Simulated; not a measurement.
# The cost of calculations on InGeH3F2

InGeH3F2 has 7 atoms, and is taken here as neutral and with spin multiplicity 1. A run at the r²SCAN-D4/def2-SVP level (101 basis functions) finished in 3.3 s, on 1 thread of an Intel Xeon Platinum 8259CL (Cascade Lake). Every run below took under ten seconds.

Neighbour distances: In–Ge 3.27 Å, Ge–F 1.99 to 2.00 Å, Ge–H 1.88 Å. No bond of normal length joins InGeHF2, H and H, which come within 0.81 Å. Single points, run with an electronic-structure code. Each run used 1 thread of an Intel Xeon Platinum 8259CL (Cascade Lake).

| Method | Basis | Energy (hartree) | HOMO–LUMO gap (eV) | Wall time | Notes |
| --- | --- | --- | --- | --- | --- |
| r²SCAN-D4 | def2-SVP (101 functions) | −2468.24482 | 3.86 | 3.3 s | no search from other starts; core potential |
| HF | STO-3G (58 functions) | −7932.31176 | – | 1.4 s |  |

No cost ratio is given, since the runs differ in settings.

The r²SCAN-D4/def2-SVP run was launched with `dft run input.yaml --threads 1 --pin off --max-ram 2610MiB --events-out events.jsonl --progress --plain --runs-dir runs`.

Times are wall-clock times, each measured once on a host shared with other jobs, which makes it rough. The times of the program are those of a development build of December 2026. Unless noted, its times include a search for a lower state from other starts. Results belong to these settings; their convergence is not shown here.
